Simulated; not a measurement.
# The cost of calculations on WH2O4

WH2O4 has 7 atoms, and is taken here as neutral and with spin multiplicity 3, which need not be its ground state. A run at the PBE0-D4/def2-TZVP level (176 basis functions) finished in 4.2 s, on 4 threads of an Arm Neoverse V2.

Neighbour distances: W–O 1.71 to 1.96 Å, O–O 1.46 Å, W–H 1.70 Å, O–H 0.97 Å. Single points, run with an electronic-structure code. Settings: def2-TZVP (176 functions); unrestricted; no search from other starts; core potential. Each one ran with 4 threads of an Arm Neoverse V2.
- PBE-D4 (started from an earlier run): 2.9 s; energy −369.04090 hartree
- r²SCAN-D4 (started from an earlier run): 6.5 s; energy −369.18138 hartree
- PBE0-D4: 4.2 s; energy −368.93873 hartree

No ratio to PBE-D4 is drawn for r²SCAN-D4 or PBE0-D4, because of different settings or a start from an earlier run.

The PBE0-D4 run was launched with `dft run in.yaml --threads 4 --pin off --events-out ev --progress --plain --max-ram 3916MiB`.

Times are wall-clock times, each measured once on a host shared with other jobs, which makes it rough. The program was a development build of December 2026, and later builds may differ in speed. The results hold for the settings shown, and need not be converged.
